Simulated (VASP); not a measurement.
# The cost of calculations on Ga3Al13N16

The system is a periodic cell of composition Ga3Al13N16. A run at the HSE06 level (96 atoms, 1×1×1 k mesh) finished in 12 min in VASP, on one NVIDIA H100 GPU and 1 MPI rank on an AMD EPYC 7R13 (Zen 3).

Cell: 96 atoms, space group P1, edges of 9.374, 10.827 and 10.056 Å, angles of 90°, 10.63 Å³ per atom. Single points with forces and stress, run with VASP 6.6.1. Settings: no spin polarisation.
- PBEsol (plane waves to 700 eV with PAW (Al, Ga_d, N); 1×1×1 shifted mesh; symmetry off): 35 min with 1 MPI rank on an AMD EPYC 7R32 (Zen 2); gap 4.56 eV, pressure −0.2 GPa, largest force 0.015 eV/Å
- HSE06 (plane waves to 520 eV with PAW (Al, Ga_d, N); 1×1×1 mesh; PRECFOCK = Fast): 12 min on one NVIDIA H100 GPU and 1 MPI rank on an AMD EPYC 7R13 (Zen 3); gap 5.04 eV, pressure −1.7 GPa, largest force 0.126 eV/Å

No cost ratio is given, since the runs differ in hardware and settings. The time of HSE06 includes a first step with PBE, which took 2.3 min.

Each step of the HSE06 run was launched with `mpirun -np 1 vasp_gam > vasp.out`.

Each time is the wall time of a single run on a host shared with other jobs, which makes it rough. Other jobs may have used the GPU too. Gaps are read on the k mesh, which can miss the band edges. The results hold for the settings shown, and need not be converged.
